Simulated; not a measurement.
# InSi2H4Cl: results and run times by method

InSi2H4Cl has 8 atoms, and is taken here as neutral and with spin multiplicity 1. A run at the r²SCAN-D4/def2-SVP level (100 basis functions) needed 1.1 s, on 2 threads of an Intel Xeon 6975P-C (Granite Rapids). Every run below took under ten seconds.

Neighbour distances include: In–Cl 2.85 Å, In–Si 2.78 Å, Si–Cl 2.16 Å, Si–Si 2.34 Å. Single points, run with an electronic-structure code. Hardware for each run: 2 threads of an Intel Xeon 6975P-C (Granite Rapids).
- r²SCAN-D4 (def2-SVP, 100 functions; no search from other starts; core potential): 1.1 s; energy −1231.37405 hartree, HOMO–LUMO gap 2.29 eV
- HF (STO-3G, 58 functions): 0.36 s; energy −6710.95754 hartree

No ratio is drawn from the two times, since the runs differ in settings.

The r²SCAN-D4/def2-SVP run was launched with `dft run input.yaml --threads 2 --pin off --max-ram 4350MiB --events-out events.jsonl --progress --plain --runs-dir runs`.

Each time is the wall time of a single run on a shared host, where other jobs can slow it. The times of the program are those of a development build of December 2026. Unless noted, its times include a search for a lower state from other starts. The results hold for the settings shown, and need not be converged.
